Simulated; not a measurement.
# How long does CCSD(T) take for C2H5NaSi?

C2H5NaSi (SMILES [Na][SiH]1CC1) has 9 atoms, and is taken here as neutral and with spin multiplicity 1. A run at the CCSD(T)/def2-TZVP level (161 basis functions) finished in 38 s, on 2 threads of an Arm Neoverse V1. Every run below took under a minute.

Neighbour distances at the start include: Na–Si 2.71 Å, Si–C 1.93 Å, C–C 1.52 Å, Si–H 1.52 Å. Geometry optimisations, run with an electronic-structure code. Settings: def2-SVPD (122 functions). Hardware for each run: 1 thread of an Arm Neoverse V1.

| Method | Energy (hartree) | Dipole (D) | Wall time |
| --- | --- | --- | --- |
| PBE-D4 | −530.39323 | 7.46 | 19 s |
| B3LYP-D4 | −530.80679 | 7.82 | 48 s |

No cost ratio is given, because of possibly different numbers of steps.

Another geometry was used too. Neighbour distances include: Na–Si 2.72 Å, Si–C 1.91 Å, C–C 1.51 Å, Si–H 1.51 Å. Single point, computed with an electronic-structure code. Settings: def2-TZVP (161 functions). CCSD(T) (8 frozen orbitals) took 38 s on 2 threads of an Arm Neoverse V1. Result: energy −530.10727 hartree, correlation energy −0.69566 hartree.

Another geometry was used too. Neighbour distances include: Na–Si 2.71 Å, Si–C 1.90 Å, C–C 1.51 Å, Si–H 1.48 Å. Single point, run with an electronic-structure code. Settings: def2-SVP (86 functions); no search from other starts. r²SCAN-D4 took 1.9 s on 2 threads of an Arm Neoverse V1. Result: energy −530.64449 hartree.

The CCSD(T)/def2-TZVP run was launched with `dft run input.yaml --threads 2 --pin off --max-ram 4350MiB --events-out events.jsonl --progress --plain --runs-dir runs`.

Each time is the wall time of a single run on a shared host, where other jobs can slow it. The program was a development build of December 2026, and later builds may differ in speed. Unless noted, its times include a search for a lower state from other starts. Results belong to these settings; their convergence is not shown here.
